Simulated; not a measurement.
How long does r²SCAN take for Rb3Sb4Se?

The system is a crystal of composition Rb3Sb4Se. A run at the r²SCAN level (8 atoms, 12×12×2 k mesh) needed 2.0 min, on 1 thread of an Intel Xeon Platinum 8259CL (Cascade Lake). Every run below took under five minutes.

Cell: 8 atoms, space group P-3m1, edges of 4.666, 4.666 and 18.632 Å, angles of 90°, 90° and 120°, 43.90 Å³ per atom. Single points with forces and stress, computed with an electronic-structure code. Settings: no spin polarisation. Hardware for each run: 1 thread of an Intel Xeon Platinum 8259CL (Cascade Lake).

Method  Basis        k mesh   Gap (eV)  Pressure (GPa)  Largest force (eV/Å)  Wall time
PBE     PAW, 420 eV  6×6×2    none      −0.1            0.028                 18 s
r²SCAN  PAW, 500 eV  12×12×2  none      −0.6            0.136                 2.0 min

No cost ratio is given, since the runs differ in settings.

The r²SCAN run was launched with:
    dft run input.yaml --threads 1 --pin off --max-ram 2560MiB --backend cpu --events-out ev --progress --plain --runs-dir out

Times are wall-clock times, each measured once on a shared host, where other jobs can slow it. The program was a development build of December 2026, and later builds may differ in speed. The results hold for the settings shown, and need not be converged.
